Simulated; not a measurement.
# The cost of calculations on RuB

RuB has 2 atoms, and is taken here with a charge of +1 and with spin multiplicity 3, which need not be its ground state. A run at the CCSDT(Q)/def2-TZVPP level (87 basis functions) took 22 s, on one NVIDIA H100 GPU and 2 threads of an AMD EPYC 7R13 (Zen 3). Every run below took under a minute.

Neighbour distances: Ru–B 1.76 Å. Single points, computed with an electronic-structure code. Settings: def2-TZVPP (87 functions); core potential.

| Method | Energy (hartree) | Correlation energy (hartree) | Wall time | Hardware | Notes |
| --- | --- | --- | --- | --- | --- |
| PBE | −119.33567 | – | 15 s | 1 thread, AMD EPYC 7R13 (Zen 3) | unrestricted |
| r²SCAN | −119.37259 | – | 20 s | 1 thread, AMD EPYC 7R13 (Zen 3) | unrestricted |
| HF | −118.46939 | – | 10 s | 1 thread, AMD EPYC 7R13 (Zen 3) | unrestricted |
| B3LYP | −119.38308 | – | 7.0 s | 1 thread, AMD EPYC 7R13 (Zen 3) | unrestricted |
| PBE0 | −119.30093 | – | 4.1 s | 1 thread, AMD EPYC 7R13 (Zen 3) | unrestricted |
| ωB97M-V | −119.25353 | – | 23 s | 1 thread, AMD EPYC 7R13 (Zen 3) | unrestricted |
| B2PLYP | −119.14728 | – | 13 s | 1 thread, AMD EPYC 7R13 (Zen 3) | 5 frozen orbitals; unrestricted |
| RPA@PBE | −118.93323 | −0.49750 | 17 s | 1 thread, AMD EPYC 7R13 (Zen 3) | 5 frozen orbitals; unrestricted |
| CCSD(T) | −118.80260 | −0.36096 | 50 s | 1 thread, AMD EPYC 7R13 (Zen 3) | 5 frozen orbitals; restricted open-shell |
| CCSDT(Q) | −118.80628 | −0.33688 | 22 s | 1 × NVIDIA H100 + 2 threads, AMD EPYC 7R13 (Zen 3) | 5 frozen orbitals; unrestricted |

No ratio to PBE is drawn for the higher levels, because of different hardware or settings or searches for a lower state. ⟨S²⟩ of the unrestricted determinant reaches 2.71, against 2.00 for a pure spin state. The T1 diagnostic reaches 0.092, so coupled cluster is less dependable here than usual.

The CCSDT(Q) run was launched with `dft run in.yaml --threads 2 --pin off --events-out ev --progress --plain --max-ram 24576MiB --backend cuda --devices 0, --max-vram 18GiB`.

Each time is the wall time of a single run on a shared host, where other jobs can slow it. Other jobs may have used the GPU too. The program was a development build of December 2026, and later builds may differ in speed. Unless noted, its times include a search for a lower state from other starts. The results hold for the settings shown, and need not be converged.
